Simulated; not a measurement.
How long does CCSD(T) take for C2H7NOSi?

C2H7NOSi (SMILES NC([SiH3])=CO) has 12 atoms, and is taken here as neutral and with spin multiplicity 1. A run at the CCSD(T)/def2-TZVPP level (264 basis functions) took 3.2 min, on 4 threads of an Arm Neoverse V1.

Neighbour distances include: Si–C 1.85 Å, C–O 1.33 Å, C–N 1.45 Å, C–C 1.34 Å. Single points, computed with an electronic-structure code. Each run used 4 threads of an Arm Neoverse V1.

Method     Basis                       Energy (hartree)  Correlation energy (hartree)  HOMO–LUMO gap (eV)  Dipole (D)  Wall time  Notes
PBE-D4     def2-TZVPP (264 functions)  −499.56960        –                             4.90                1.54        2.7 s      also forces
r²SCAN-D4  def2-TZVPP (264 functions)  −499.82211        –                             5.32                1.55        4.8 s      also forces
PBE0-D4    def2-TZVPP (264 functions)  −499.60770        –                             7.05                –           3.1 s
ωB97M-V    def2-TZVPP (264 functions)  −499.85547        –                             10.81               1.52        12 s       also forces
ωB97X-V    def2-TZVPP (264 functions)  −499.85045        –                             11.31               –           8.0 s
B2PLYP     def2-TZVPP (264 functions)  −499.67609        –                             –                   –           6.0 s      9 frozen orbitals
MP2        def2-QZVPP (508 functions)  −499.11187        −0.96815                      –                   –           28 s       9 frozen orbitals
CCSD(T)    def2-TZVPP (264 functions)  −499.10752        −0.98250                      –                   –           3.2 min    9 frozen orbitals

On like hardware and at like settings, r²SCAN-D4/def2-TZVPP took about 1.8 times as long as PBE-D4/def2-TZVPP, and ωB97M-V/def2-TZVPP about 4.2 times. No ratio to PBE-D4/def2-TZVPP is drawn for the other higher levels, since the runs differ in settings.

The CCSD(T)/def2-TZVPP run was launched with:
    dft run in.yaml --threads 4 --pin off --events-out ev --progress --plain --max-ram 10444MiB

Times are wall-clock times, each measured once on a shared host, where other jobs can slow it. The times of the program are those of a development build of December 2026. Unless noted, its times include a search for a lower state from other starts. Results belong to these settings; their convergence is not shown here.
